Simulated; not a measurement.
# What HF and r²SCAN cost for Si2HBr

Si2HBr (SMILES [Si]=[SiH]Br) has 4 atoms, and is taken here as neutral and with spin multiplicity 3, which need not be its ground state. A run at the r²SCAN-D4/def2-SVP level (73 basis functions) took 3.6 s, on 1 thread of an Intel Xeon Platinum 8259CL (Cascade Lake). Every run below took under ten seconds.

Neighbour distances: Si–Br 2.40 Å, Si–Si 2.20 Å, Si–H 1.48 Å. Single points, run with an electronic-structure code. Settings: unrestricted. Each run used 1 thread of an Intel Xeon Platinum 8259CL (Cascade Lake).
- r²SCAN-D4 (def2-SVP, 73 functions; no search from other starts): 3.6 s; energy −3153.11579 hartree
- HF (STO-3G, 37 functions): 1.3 s; energy −3116.34922 hartree

No ratio is drawn from the two times, since the runs differ in settings.

The r²SCAN-D4/def2-SVP run was launched with `dft run input.yaml --threads 1 --pin off --max-ram 2610MiB --events-out events.jsonl --progress --plain --runs-dir runs`.

Times are wall-clock times, each measured once on a host shared with other jobs, which makes it rough. The times of the program are those of a development build of December 2026. Unless noted, its times include a search for a lower state from other starts. Results belong to these settings; their convergence is not shown here.
